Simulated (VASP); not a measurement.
# Sm at 2 levels of theory: results, times and hardware

The system is a crystal of composition Sm. A run at the HSE06 level (1 atom, 6×6×6 k mesh) finished in 25 min in VASP, with 4 MPI ranks on an Intel Xeon Platinum 8375C (Ice Lake).

Cell: 1 atom, space group Fm-3m, edges of 4.108 Å, angles of 60°, 49.02 Å³ per atom. Single points with populations, computed with VASP 6.6.1. Settings: a 6×6×6 k mesh; spin-polarised.
- PBE+U (plane waves to 600 eV with PAW (Sm); U = 6 eV on Sm): 91 s with 1 MPI rank on an Intel Xeon Platinum 8375C (Ice Lake); no gap, pressure 0.3 GPa, net moment 6.44 μB
- HSE06 (plane waves to 520 eV with PAW (Sm)): 25 min with 4 MPI ranks on an Intel Xeon Platinum 8375C (Ice Lake); no gap, pressure 0.4 GPa, net moment 6.44 μB

No cost ratio is given, since the runs differ in hardware and settings. The time of HSE06 includes a first step with PBE, which took 24 s.

Each step of the HSE06 run was launched with `mpirun -np 4 vasp_std > vasp.out`.

Times are wall-clock times, each measured once on a shared host, where other jobs can slow it. Some runs may not have reached the lowest state. The results hold for the settings shown, and need not be converged.
